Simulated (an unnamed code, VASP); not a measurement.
How long does r²SCAN take for Ca3Mg13O16?

The system is a periodic cell of composition Ca3Mg13O16. A run at the r²SCAN level (64 atoms, 1×1×1 shifted k mesh) finished in 5.7 s in the unnamed code, on one NVIDIA H100 GPU and 2 threads of an AMD EPYC 7R13 (Zen 3).

Cell: 64 atoms, space group P1, edges of 8.681 Å, angles of 90°, 10.22 Å³ per atom. Single point with forces, populations and analysis of states, computed with the unnamed code. Settings: plane waves to 500 eV with PAW; a 1×1×1 shifted k mesh; no spin polarisation; symmetry off. r²SCAN took 5.7 s on one NVIDIA H100 GPU and 2 threads of an AMD EPYC 7R13 (Zen 3). Result: gap 6.16 eV, largest force 0.135 eV/Å.

The cell is the same as above. Single point with forces and stress, computed with VASP 6.6.1. Settings: plane waves to 520 eV with PAW (Ca_sv, Mg, O); a 1×1×1 shifted k mesh; no spin polarisation; symmetry off; PBEsol. Result: gap 5.21 eV, pressure −0.1 GPa, largest force 0.068 eV/Å.

The r²SCAN run was launched with:
    dft run in.yaml --threads 2 --pin off --max-ram 20900MiB --runs-dir r --events-out ev --progress --plain --backend cuda --devices 0, --max-vram 18GiB

Times are wall-clock times, each measured once on a shared host, where other jobs can slow it. Other jobs may have used the GPU too. The times of the unnamed code are those of a development build of December 2026. Gaps are read on the k mesh, which can miss the band edges. The 1×1×1 mesh is coarse, and a denser one would cost more. The results hold for the settings shown, and need not be converged.
